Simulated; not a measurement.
# How long does r²SCAN take for GaSi2H6F?

GaSi2H6F (SMILES [F][GaH2-][SiH+][SiH3]) has 10 atoms, and is taken here as neutral and with spin multiplicity 1. A run at the r²SCAN-D4/def2-SVP level (112 basis functions) needed 1.1 s, on 2 threads of an Intel Xeon 6975P-C (Granite Rapids). Every run below took under ten seconds.

Neighbour distances include: Ga–Si 2.48 Å, Ga–F 1.80 Å, Si–Si 2.36 Å, Ga–H 1.55 to 1.56 Å. Single points, run with an electronic-structure code. Hardware for each run: 2 threads of an Intel Xeon 6975P-C (Granite Rapids).
- r²SCAN-D4 (def2-SVP, 112 functions; no search from other starts): 1.1 s; energy −2606.63908 hartree, HOMO–LUMO gap 2.33 eV
- HF (STO-3G, 47 functions): 0.20 s; energy −2573.55265 hartree

No ratio is drawn from the two times, since the runs differ in settings.

The r²SCAN-D4/def2-SVP run was launched with `dft run input.yaml --threads 2 --pin off --max-ram 4350MiB --events-out events.jsonl --progress --plain --runs-dir runs`.

Each time is the wall time of a single run on a host shared with other jobs, which makes it rough. The program was a development build of December 2026, and later builds may differ in speed. Unless noted, its times include a search for a lower state from other starts. Results belong to these settings; their convergence is not shown here.
